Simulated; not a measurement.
# Timings for C4H8GeSSi: r²SCAN, CCSD(T) and more

C4H8GeSSi (SMILES S[SiH]1C=C[C]([GeH3])=C1) has 15 atoms, and is taken here as neutral and with spin multiplicity 1. A run at the CCSD(T)/def2-SVP level (164 basis functions) took 4.1 min, on 2 threads of an AMD EPYC (Zen 3). Every run below took under five minutes.

Neighbour distances include: Ge–C 1.95 Å, Si–S 2.16 Å, Si–C 1.87 Å, C–C 1.35 to 1.49 Å. Single points, run with an electronic-structure code. Each one ran with 2 threads of an AMD EPYC (Zen 3).

| Method | Basis | Energy (hartree) | Correlation energy (hartree) | Wall time | Notes |
| --- | --- | --- | --- | --- | --- |
| MP2 | def2-TZVPP (368 functions) | −2919.21526 | −1.18631 | 93 s | 23 frozen orbitals |
| CCSD(T) | def2-SVP (164 functions) | −2918.43531 | −1.08208 | 4.1 min | 23 frozen orbitals |

No cost ratio is given, since the runs differ in settings.

Another geometry was used too. Neighbour distances include: Ge–C 1.95 Å, Si–S 2.16 Å, Si–C 1.88 Å, C–C 1.34 to 1.46 Å. Single point, computed with an electronic-structure code. Settings: def2-SVP (164 functions); no search from other starts. r²SCAN-D4 took 12 s on 2 threads of an AMD EPYC (Zen 3). Result: energy −2921.16583 hartree, HOMO–LUMO gap 3.42 eV.

The CCSD(T)/def2-SVP run was launched with `dft run input.yaml --threads 2 --pin off --max-ram 5220MiB --events-out events.jsonl --progress --plain --runs-dir runs`.

Times are wall-clock times, each measured once on a host shared with other jobs, which makes it rough. The program was a development build of December 2026, and later builds may differ in speed. Unless noted, its times include a search for a lower state from other starts. Results belong to these settings; their convergence is not shown here.
